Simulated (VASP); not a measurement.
# What LDA and r²SCAN cost for Zr2Se2S2

The system is a slab of composition Zr2Se2S2. A run at the r²SCAN level (6 atoms, 4×4×1 k mesh) needed 4.6 min in VASP, with 1 MPI rank on an AMD EPYC (Zen 5). Every run below took under five minutes.

Cell: 6 atoms, edges of 3.750, 3.750 and 22.854 Å, angles of 90°, 90° and 120°. Single points with forces and stress, computed with VASP 6.6.1. Settings: no spin polarisation.

| Method | Basis | k mesh | Gap (eV) | Largest force (eV/Å) | Wall time | Hardware |
| --- | --- | --- | --- | --- | --- | --- |
| LDA | PAW (S, Se, Zr_sv), 400 eV | 6×6×1 | none | 2.235 | 3.0 min | 1 MPI rank, Intel Xeon Platinum 8481C (Sapphire Rapids) |
| PBEsol | PAW (S, Se, Zr_sv), 400 eV | 6×6×1 | none | 1.764 | 2.7 min | 1 MPI rank, Intel Xeon Platinum 8481C (Sapphire Rapids) |
| r²SCAN | PAW (S, Se, Zr_sv), 440 eV | 4×4×1 | none | 1.619 | 4.6 min | 1 MPI rank, AMD EPYC (Zen 5) |

No ratio to LDA is drawn for r²SCAN, since the runs differ in hardware and settings. The forces show that the atoms are well away from equilibrium. The time of r²SCAN includes a first step with PBE, which took 66 s.

Each step of the r²SCAN run was launched with `mpirun -np 1 vasp_std > vasp.out`.

Each time is the wall time of a single run on a host shared with other jobs, which makes it rough. The 4×4×1 mesh is coarse, and a denser one would cost more. Results belong to these settings; their convergence is not shown here.
